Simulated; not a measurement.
# Timings for Si3H3F2: MP2 and CCSD(T)

Si3H3F2 (SMILES F[Si+]1[SiH2][SiH]1F) has 8 atoms, and is taken here with a charge of +1 and with spin multiplicity 1. A run at the CCSD(T)/def2-SVP level (97 basis functions) finished in 22 s, on 1 thread of an AMD EPYC (Zen 3). Every run below took under a minute.

Neighbour distances: Si–Si 2.30 to 2.69 Å, Si–F 1.59 to 1.60 Å, Si–H 1.48 Å. Single points, run with an electronic-structure code. Hardware for each run: 1 thread of an AMD EPYC (Zen 3).

| Method | Basis | Energy (hartree) | Correlation energy (hartree) | Wall time | Notes |
| --- | --- | --- | --- | --- | --- |
| MP2 | def2-TZVPP (230 functions) | −1068.14017 | −0.82211 | 23 s | 17 frozen orbitals |
| CCSD(T) | def2-SVP (97 functions) | −1067.42865 | −0.69606 | 22 s | 17 frozen orbitals |

No cost ratio is given, since the runs differ in settings.

The CCSD(T)/def2-SVP run was launched with `dft run input.yaml --threads 1 --pin off --max-ram 2610MiB --events-out events.jsonl --progress --plain --runs-dir runs`.

Each time is the wall time of a single run on a shared host, where other jobs can slow it. The program was a development build of December 2026, and later builds may differ in speed. Unless noted, its times include a search for a lower state from other starts. Results belong to these settings; their convergence is not shown here.
